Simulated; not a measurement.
# How long does PBE0 take for HfNH3Cl2F2?

HfNH3Cl2F2 has 9 atoms, and is taken here as neutral and with spin multiplicity 1. A geometry optimisation at the PBE0-D4/def2-SVP level (125 basis functions) finished in 48 s, on 4 threads of an Intel Xeon Platinum 8175M (Skylake). Every run below took under a minute.

Neighbour distances at the start: Hf–Cl 2.34 to 2.47 Å, Hf–F 1.89 Å, N–H 1.01 to 1.03 Å. No bond of normal length joins HfCl2F2 and NH3, which come within 2.57 Å. Geometry optimisation, computed with an electronic-structure code. Settings: def2-SVP (125 functions); core potential. PBE0-D4 took 48 s on 4 threads of an Intel Xeon Platinum 8175M (Skylake). Result: energy −1223.98688 hartree, dipole 5.77 D.

Neighbour distances at the start: Hf–Cl 2.36 to 2.49 Å, Hf–F 1.90 Å, N–H 1.01 to 1.03 Å. No bond of normal length joins HfCl2F2 and NH3, which come within 2.58 Å. Geometry optimisation, computed with an electronic-structure code. Settings: def2-SVP (125 functions); core potential. HF took 58 s on 2 threads of an Arm Neoverse V2. Result: energy −1221.44000 hartree, dipole 6.62 D.

The PBE0-D4 run was launched with `dft run input.yaml --threads 4 --pin off --max-ram 5120MiB --backend cpu --events-out ev --progress --plain --runs-dir out`.

Each time is the wall time of a single run on a host shared with other jobs, which makes it rough. The times of the program are those of a development build of December 2026. Unless noted, its times include a search for a lower state from other starts. Results belong to these settings; their convergence is not shown here.
